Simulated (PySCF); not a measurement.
# C6H12OP: results and run times by method

C6H12OP (SMILES CC=C[PH2+]CC(C)=O) has 20 atoms, and is taken here with a charge of +1 and with spin multiplicity 1. An NMR calculation at the PBE0/pcSseg-1 level (203 basis functions) took 51 s in PySCF, on 1 thread of an Intel Xeon Platinum 8259CL (Cascade Lake). Every run below took under five minutes.

Neighbour distances include: C–P 1.77 to 1.82 Å, C–O 1.21 Å, C–C 1.35 to 1.53 Å, P–H 1.41 Å. TDDFT calculation with polarisability, computed with PySCF 2.14.0 (with in-house routines). Settings: def2-SVPD (263 functions); density fitting; continuum solvent, methanol. CAM-B3LYP (6 singlets) took 79 s on 1 thread of an Intel Xeon Platinum 8259CL (Cascade Lake). Result: lowest singlet excitation 4.82 eV, HOMO–LUMO gap 9.47 eV.

The geometry is the same as above. NMR calculation, computed with PySCF 2.14.0 (with in-house routines). Settings: pcSseg-1 (203 functions); density fitting; continuum solvent, water. PBE0 took 51 s on 1 thread of an Intel Xeon Platinum 8259CL (Cascade Lake). Result: mean C shielding 86.4 ppm, mean H shielding 27.15 ppm, HOMO–LUMO gap 6.96 eV.

Each time is the wall time of a single run on a host shared with other jobs, which makes it rough. The results hold for the settings shown, and need not be converged.
